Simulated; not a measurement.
# Timings for CH5BFSi: PBE, CCSD(T) and more

CH5BFSi (SMILES CB(F)[SiH2+]) has 9 atoms, and is taken here with a charge of +1 and with spin multiplicity 1. A run at the CCSD(T)/def2-TZVPP level (205 basis functions) needed 74 s, on 2 threads of an Arm Neoverse V2.

Neighbour distances include: B–Si 2.09 Å, B–F 1.30 Å, B–C 1.53 Å, Si–H 1.48 Å. Single points, run with an electronic-structure code. Settings: def2-TZVPP (205 functions). Each run used 2 threads of an Arm Neoverse V2.
- PBE-D4: 2.4 s; energy −454.75227 hartree
- r²SCAN-D4: 5.5 s; energy −454.98203 hartree
- B3LYP-D4: 2.8 s; energy −455.13548 hartree
- PBE0-D4: 3.2 s; energy −454.79343 hartree, HOMO–LUMO gap 4.67 eV
- ωB97M-V: 10 s; energy −455.00902 hartree
- CCSD(T) (8 frozen orbitals): 74 s; energy −454.33871 hartree, correlation energy −0.67205 hartree

On like hardware and at like settings, r²SCAN-D4 took about 2.3 times as long as PBE-D4, ωB97M-V about 4.3 times and CCSD(T) about 32 times.

The CCSD(T) run was launched with `dft run in.yaml --threads 2 --pin off --events-out ev --progress --plain --max-ram 4352MiB`.

Times are wall-clock times, each measured once on a shared host, where other jobs can slow it. The program was a development build of December 2026, and later builds may differ in speed. Unless noted, its times include a search for a lower state from other starts. The results hold for the settings shown, and need not be converged.
